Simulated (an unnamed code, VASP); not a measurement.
Y2AsN: results and run times by method

The system is a crystal of composition Y2AsN. A run at the HSE06 level (4 atoms, 4×4×4 k mesh) took 21 s in the unnamed code, on 4 threads of an Arm Neoverse V1.

Cell: 4 atoms, space group R-3m, edges of 6.699 Å, angles of 32.4°, 19.17 Å³ per atom. Single points, computed with the unnamed code. Settings: no spin polarisation.

Method  Basis        k mesh  Gap (eV)  Pressure (GPa)  Largest force (eV/Å)  Wall time  Hardware                    Notes
PBE     PAW, 420 eV  6×6×6   none      –               –                     8.4 s      4 threads, Arm Neoverse V2  also bands on a path and Wannier functions
r²SCAN  PAW, 500 eV  6×6×6   none      0.2             0.061                 3.4 s      4 threads, Arm Neoverse V1  also forces and stress
HSE06   PAW, 420 eV  4×4×4   none      −0.4            0.042                 21 s       4 threads, Arm Neoverse V1  also forces and stress

No ratio to PBE is drawn for r²SCAN or HSE06, since the runs differ in hardware and settings.

Starting cell: 4 atoms, space group R-3m, edges of 6.742 Å, angles of 32.1°, 19.22 Å³ per atom. Relaxation of cell and atoms, run with VASP 6.6.1. Settings: plane waves to 660 eV with PAW (As, N, Y_sv); an 8×8×8 k mesh; no spin polarisation; r²SCAN. Result: relaxed volume 19.18 Å³/atom, no gap.

The HSE06 run was launched with:
    dft run input.yaml --threads 4 --pin off --max-ram 3686MiB --backend cpu --events-out ev --progress --plain --runs-dir out

Each time is the wall time of a single run on a shared host, where other jobs can slow it. The unnamed code was a development build of December 2026, and later builds may differ in speed. The 4×4×4 mesh is coarse, and a denser one would cost more. The results hold for the settings shown, and need not be converged.
